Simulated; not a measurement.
# How long does CCSD(T) take for HSO?

HSO has 3 atoms, and is taken here with a charge of +1 and with spin multiplicity 1. A run at the CCSD(T)/def2-QZVPP level (157 basis functions) needed 31 s, on 1 thread of an Arm Neoverse N1. Every run below took under five minutes.

Neighbour distances: S–O 1.62 Å, O–H 0.97 Å. Single points, run with an electronic-structure code.

| Method | Basis | Energy (hartree) | Correlation energy (hartree) | Wall time | Hardware | Notes |
| --- | --- | --- | --- | --- | --- | --- |
| BLYP | def2-QZVPP (157 functions) | −473.67049 | – | 32 s | 1 thread, Arm Neoverse N1 | unrestricted |
| PBE | def2-QZVPP (157 functions) | −473.42316 | – | 30 s | 1 thread, Arm Neoverse N1 | unrestricted |
| B97M-V | def2-QZVPP (157 functions) | −473.52512 | – | 1.7 min | 1 thread, Arm Neoverse N1 | unrestricted |
| r²SCAN | def2-QZVPP (157 functions) | −473.59976 | – | 62 s | 1 thread, Arm Neoverse N1 | unrestricted |
| HF | def2-QZVPP (157 functions) | −472.65764 | – | 24 s | 1 thread, Arm Neoverse N1 | unrestricted |
| B3LYP | def2-QZVPP (157 functions) | −473.68142 | – | 32 s | 1 thread, Arm Neoverse N1 | unrestricted |
| PBE0 | def2-QZVPP (157 functions) | −473.44243 | – | 20 s | 1 thread, Arm Neoverse N1 | unrestricted |
| ωB97M-V | def2-QZVPP (157 functions) | −473.61351 | – | 73 s | 1 thread, Arm Neoverse N1 | unrestricted |
| B2PLYP | def2-QZVPP (157 functions) | −473.49810 | – | 54 s | 1 thread, Arm Neoverse N1 | 6 frozen orbitals; unrestricted |
| RPA@PBE | cc-pVDZ (37 functions) | −473.04181 | −0.48260 | 4.3 s | 1 thread, AMD EPYC 7R13 (Zen 3) | 6 frozen orbitals; unrestricted |
| CCSD(T) | def2-QZVPP (157 functions) | −473.07870 | −0.46681 | 31 s | 1 thread, Arm Neoverse N1 | 6 frozen orbitals |
| CCSDT(Q) | cc-pVDZ (37 functions) | −472.90286 | −0.35368 | 3.8 s | 1 thread, AMD EPYC 7R13 (Zen 3) | 6 frozen orbitals |
| CCSDTQ | cc-pVDZ (37 functions) | −472.90250 | −0.35332 | 28 s | 1 × NVIDIA H100 + 2 threads, AMD EPYC 7R13 (Zen 3) | 6 frozen orbitals |

No ratio to PBE/def2-QZVPP is drawn for the higher levels, because of different hardware or settings or searches for a lower state. ⟨S²⟩ of the unrestricted determinant reaches 1.02, against 0.00 for a pure spin state.

The CCSD(T)/def2-QZVPP run was launched with `dft run in.yaml --threads 1 --pin off --events-out ev --progress --plain --max-ram 2393MiB`.

Times are wall-clock times, each measured once on a shared host, where other jobs can slow it. Other jobs may have used the GPU too. The program was a development build of December 2026, and later builds may differ in speed. Unless noted, its times include a search for a lower state from other starts. The results hold for the settings shown, and need not be converged.
